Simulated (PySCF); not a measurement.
Timings for C6H9OP: BLYP and PBE0

C6H9OP (SMILES C#CP1CCOCC1) has 17 atoms, and is taken here as neutral and with spin multiplicity 1. A TDDFT calculation at the PBE0/def2-SVPD level (239 basis functions) needed 49 s in PySCF, on 1 thread of an Arm Neoverse V2. Every run below took under a minute.

Neighbour distances: C–P 1.77 to 1.87 Å, C–O 1.41 Å, C–C 1.20 to 1.53 Å, C–H 1.05 to 1.10 Å. TDDFT calculations with polarisability, computed with PySCF 2.14.0 (with in-house routines). Settings: density fitting. Hardware for each run: 1 thread of an Arm Neoverse V2.

Method  Basis                      Lowest singlet excitation (eV)  HOMO–LUMO gap (eV)  Wall time  Notes
BLYP    pcSseg-0 (94 functions)    5.12                            5.03                19 s       1 singlet and 5 triplets; also fields on a grid
PBE0    def2-SVPD (239 functions)  5.35                            6.84                49 s       6 singlets and 2 triplets

No ratio is drawn from the two times, since the runs differ in settings.

Times are wall-clock times, each measured once on a shared host, where other jobs can slow it. The results hold for the settings shown, and need not be converged.
